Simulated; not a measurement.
# The cost of calculations on C2H6O2Se

C2H6O2Se has 11 atoms, and is taken here with a charge of +1 and with spin multiplicity 2. A run at the B3LYP-D3(BJ)/def2-SVP level (118 basis functions) needed 7.0 s, on 4 threads of an Arm Neoverse V2. Every run below took under a minute.

Neighbour distances include: C–Se 1.97 Å, C–O 1.37 to 1.42 Å, Se–H 1.47 Å, O–H 0.96 Å. Single points with forces, run with an electronic-structure code. Hardware for each run: 4 threads of an Arm Neoverse V2.

| Method | Basis | Energy (hartree) | Wall time | Notes |
| --- | --- | --- | --- | --- |
| B3LYP-D3(BJ) | def2-SVP (118 functions) | −2631.04607 | 7.0 s | restricted open-shell |
| BHLYP-D3(BJ) | def2-TZVPD (265 functions) | −2631.43172 | 21 s | unrestricted |

No ratio is drawn from the two times, since the runs differ in settings.

The B3LYP-D3(BJ)/def2-SVP run was launched with `dft run in.yaml --threads 4 --pin off --events-out ev --progress --plain --max-ram 10444MiB`.

Times are wall-clock times, each measured once on a host shared with other jobs, which makes it rough. The times of the program are those of a development build of December 2026. Unless noted, its times include a search for a lower state from other starts. The results hold for the settings shown, and need not be converged.
